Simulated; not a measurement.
Timings for BeF3: PBE, CCSD(T) and more

BeF3 has 4 atoms, and is taken here with a charge of −1 and with spin multiplicity 3, which need not be its ground state. A run at the CCSD(T)/def2-TZVPPD level (142 basis functions) needed 67 s, on 4 threads of an Arm Neoverse V1, building on an earlier run.

Neighbour distances: Be–F 1.45 to 1.63 Å. Single points, computed with an electronic-structure code. Settings: unrestricted; no search from other starts. Each run used 4 threads of an Arm Neoverse V1.

Method     Basis                        Energy (hartree)  Correlation energy (hartree)  Wall time  Notes
LDA        def2-TZVPD (142 functions)   −312.37068        –                             0.80 s     started from an earlier run
PBE-D4     def2-TZVPD (142 functions)   −314.17378        –                             1.8 s      started from an earlier run
r²SCAN-D4  def2-TZVPD (142 functions)   −314.34942        –                             2.6 s      started from an earlier run
HF         STO-3G (20 functions)        −308.39737        –                             0.15 s
LC-ωPBE    def2-TZVPD (142 functions)   −314.28663        –                             2.9 s      started from an earlier run
PBE0-D4    def2-TZVPD (142 functions)   −314.16048        –                             1.8 s      started from an earlier run
ωB97M-V    def2-TZVPD (142 functions)   −314.38525        –                             5.5 s      started from an earlier run
B2PLYP     def2-TZVPD (142 functions)   −314.30443        –                             2.6 s      3 frozen orbitals; started from an earlier run
MP2        def2-TZVPD (142 functions)   −313.93605        −0.81208                      1.4 s      3 frozen orbitals; started from an earlier run
RPA@PBE    def2-TZVPD (142 functions)   −314.36950        −1.30656                      2.8 s      3 frozen orbitals; started from an earlier run
CCSD(T)    def2-TZVPPD (142 functions)  −313.98730        −0.86333                      67 s       3 frozen orbitals; started from an earlier run

No ratio to PBE-D4/def2-TZVPD is drawn for the higher levels, because of different settings or a start from an earlier run. The highest filled level lies above zero in at least one run, where the extra charge is then held only by the finite basis. The T1 diagnostic reaches 0.050, so coupled cluster is less dependable here than usual.

The CCSD(T)/def2-TZVPPD run was launched with:
    dft run in.yaml --threads 4 --pin off --events-out ev --progress --plain --max-ram 3916MiB

Times are wall-clock times, each measured once on a host shared with other jobs, which makes it rough. The times of the program are those of a development build of December 2026. Results belong to these settings; their convergence is not shown here.
